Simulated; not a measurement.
# CoPbF6: results and run times by method

The system is a crystal of composition CoPbF6. A run at the r²SCAN level (8 atoms, 4×4×4 k mesh) took 75 s, on 1 thread of an Arm Neoverse V1, building on an earlier run. Every run below took under five minutes.

Cell: 8 atoms, space group R-3, edges of 5.231, 5.231 and 5.533 Å, angles of 61.8°, 90° and 60°, 13.73 Å³ per atom. Single point with forces and stress, run with an electronic-structure code. Settings: plane waves to 420 eV with PAW; a 5×5×5 k mesh; no spin polarisation. PBE took 7.8 s on 1 thread of an Intel Xeon Platinum 8259CL (Cascade Lake). Result: no gap, pressure 2.9 GPa, largest force 1.558 eV/Å.

The forces show that the atoms are well away from equilibrium.

Another cell: 8 atoms, space group R-3, edges of 5.280, 5.280 and 5.627 Å, angles of 118°, 118° and 60°, 14.28 Å³ per atom. Single point with forces, stress, DOS, Bader charges, populations and fields on a grid, run with an electronic-structure code. Settings: plane waves to 500 eV with PAW; a 4×4×4 k mesh; no spin polarisation; started from an earlier run. r²SCAN took 75 s on 1 thread of an Arm Neoverse V1. Result: no gap, pressure −5.8 GPa, largest force 1.530 eV/Å.

The forces show that the atoms are well away from equilibrium.

The r²SCAN run was launched with `dft run input.yaml --threads 1 --pin off --max-ram 2560MiB --backend cpu --events-out ev --progress --plain --runs-dir out`.

Each time is the wall time of a single run on a shared host, where other jobs can slow it. The times of the program are those of a development build of December 2026. The results hold for the settings shown, and need not be converged.
